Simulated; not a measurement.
# Zn2O2: results and run times by method

Zn2O2 (SMILES [O-][Zn][O][Zn]) has 4 atoms, and is taken here with a charge of −1 and with spin multiplicity 2. A run at the PBE0-D4/def2-SVPD level (114 basis functions) took 29 s, on 4 threads of an Intel Xeon at 2.5 GHz (Skylake/Cascade Lake). Every run below took under five minutes.

Neighbour distances: Zn–O 1.72 to 1.82 Å. Single points, run with an electronic-structure code. Settings: unrestricted. Each run used 4 threads of an Intel Xeon at 2.5 GHz (Skylake/Cascade Lake).

| Method | Basis | Energy (hartree) | Wall time | Notes |
| --- | --- | --- | --- | --- |
| LDA | def2-TZVPPD | −3702.50762 | 27 s |  |
| PBE-D4 | def2-TZVPPD | −3708.66278 | 32 s |  |
| r²SCAN-D4 | def2-TZVPPD | −3709.23497 | 1.8 min |  |
| B3LYP-D4 | def2-TZVPPD | −3709.43497 | 98 s |  |
| PBE0-D4 | def2-SVPD (114 functions) | −3707.99010 | 29 s |  |
| ωB97M-V | def2-TZVPPD | −3709.08218 | 49 s |  |
| B2PLYP | def2-TZVPPD | −3708.68138 | 3.8 min | 20 frozen orbitals |

No ratio to PBE-D4/def2-TZVPPD is drawn for the higher levels, because of different settings or searches for a lower state.

The PBE0-D4/def2-SVPD run was launched with `dft run input.yaml --threads 4 --pin off --max-ram 10240MiB --backend cpu --events-out ev --progress --plain --runs-dir out`.

Each time is the wall time of a single run on a shared host, where other jobs can slow it. The program was a development build of December 2026, and later builds may differ in speed. Unless noted, its times include a search for a lower state from other starts. The results hold for the settings shown, and need not be converged.
